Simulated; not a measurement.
# How long does CCSD(T) take for Li9N2?

Li9N2 has 11 atoms, and is taken here as neutral and with spin multiplicity 2. A run at the CCSD(T)/def2-SVP level (109 basis functions) needed 43 s, on 4 threads of an AMD EPYC 7B13 (Zen 3), building on an earlier run.

Neighbour distances: N–N 1.17 Å, Li–N 1.92 to 2.11 Å, Li–Li 2.60 to 3.20 Å. Single points, computed with an electronic-structure code. Settings: unrestricted; no search from other starts; started from an earlier run. Each one ran with 4 threads of an AMD EPYC 7B13 (Zen 3).

| Method | Basis | Energy (hartree) | Correlation energy (hartree) | Dipole (D) | Wall time | Notes |
| --- | --- | --- | --- | --- | --- | --- |
| PBE-D4 | def2-TZVP (188 functions) | −176.95281 | – | 3.08 | 3.9 s | also forces |
| revPBE-D4 | def2-TZVP (188 functions) | −177.25480 | – | – | 3.4 s |  |
| r²SCAN-D4 | def2-TZVP (188 functions) | −177.15641 | – | – | 17 s |  |
| B3LYP-D4 | def2-TZVP (188 functions) | −177.31687 | – | – | 4.9 s |  |
| PBE0-D4 | def2-TZVP (188 functions) | −176.97585 | – | – | 7.5 s |  |
| ωB97M-V | def2-TZVP (188 functions) | −177.12771 | – | – | 30 s |  |
| MP2 | def2-TZVP (188 functions) | −176.75066 | −0.75243 | – | 8.0 s | 2 frozen orbitals |
| CCSD(T) | def2-SVP (109 functions) | −176.31528 | −0.50997 | – | 43 s | 2 frozen orbitals |

No ratio to PBE-D4/def2-TZVP is drawn for the higher levels, since the runs differ in settings. ⟨S²⟩ of the unrestricted determinant reaches 1.86, against 0.75 for a pure spin state. The T1 diagnostic reaches 0.068, so coupled cluster is less dependable here than usual.

The CCSD(T)/def2-SVP run was launched with `dft run in.yaml --threads 4 --pin off --events-out ev --progress --plain --max-ram 4787MiB`.

Each time is the wall time of a single run on a host shared with other jobs, which makes it rough. The program was a development build of December 2026, and later builds may differ in speed. Results belong to these settings; their convergence is not shown here.
